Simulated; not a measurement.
Timings for C3H5ClGe: B3LYP5 and B2GP-PLYP

C3H5ClGe has 10 atoms, and is taken here with a charge of −1 and with spin multiplicity 2. A run at the B2GP-PLYP/def2-SVPD level (165 basis functions) finished in 35 s, on 4 threads of an Arm Neoverse V1. Every run below took under a minute.

Neighbour distances include: Ge–Cl 2.16 Å, Ge–C 1.88 Å, C–C 1.21 to 1.45 Å, Ge–H 1.53 Å. Single points, computed with an electronic-structure code. Each run used 4 threads of an Arm Neoverse V1.

Method     Basis                      Energy (hartree)  Wall time  Notes
B3LYP5     def2-TZVP (208 functions)  −2654.30745       16 s       restricted open-shell
B2GP-PLYP  def2-SVPD (165 functions)  −2653.13172       35 s       17 frozen orbitals; unrestricted; also forces

No ratio is drawn from the two times, since the runs differ in settings.

The B2GP-PLYP/def2-SVPD run was launched with:
    dft run in.yaml --threads 4 --pin off --events-out ev --progress --plain --max-ram 10444MiB

Times are wall-clock times, each measured once on a host shared with other jobs, which makes it rough. The times of the program are those of a development build of December 2026. Unless noted, its times include a search for a lower state from other starts. The results hold for the settings shown, and need not be converged.
